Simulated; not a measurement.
# What PBE and PBE0 cost for C16H18CrF12N2O4

C16H18CrF12N2O4 has 53 atoms, and is taken here as neutral and with spin multiplicity 1. A run at the PBE0-D4/def2-SVP level (597 basis functions) finished in 8.0 s, on one NVIDIA H100 GPU and 2 threads of an AMD EPYC 7R13 (Zen 3), building on an earlier run. Every run below took under ten seconds.

Neighbour distances include: Cr–O 1.87 Å, Cr–N 2.17 Å, C–F 1.34 to 1.35 Å, C–O 1.29 Å. Single points, run with an electronic-structure code. Settings: def2-SVP (597 functions); no search from other starts; density fitting; started from an earlier run. Each one ran with one NVIDIA H100 GPU and 2 threads of an AMD EPYC 7R13 (Zen 3).

| Method | Energy (hartree) | HOMO–LUMO gap (eV) | Wall time |
| --- | --- | --- | --- |
| BLYP-D4 | −3271.60959 | 0.03 | 4.0 s |
| PBE-D4 | −3269.41673 | – | 8.0 s |
| r²SCAN-D4 | −3270.83479 | 0.33 | 8.0 s |
| HF | −3259.41141 | 9.99 | 6.0 s |
| PBE0-D4 | −3269.41116 | 2.94 | 8.0 s |
| r²SCANh-D4 | −3270.67781 | 1.60 | 7.0 s |

No ratio to PBE-D4 is drawn for r²SCAN-D4, PBE0-D4 or r²SCANh-D4, because of a start from an earlier run.

The PBE0-D4 run was launched with `dft run in.yaml --threads 2 --pin off --events-out ev --progress --plain --max-ram 22528MiB --backend cuda --devices 0, --max-vram 18GiB`.

Each time is the wall time of a single run on a host shared with other jobs, which makes it rough. Other jobs may have used the GPU too. The program was a development build of December 2026, and later builds may differ in speed. The results hold for the settings shown, and need not be converged.
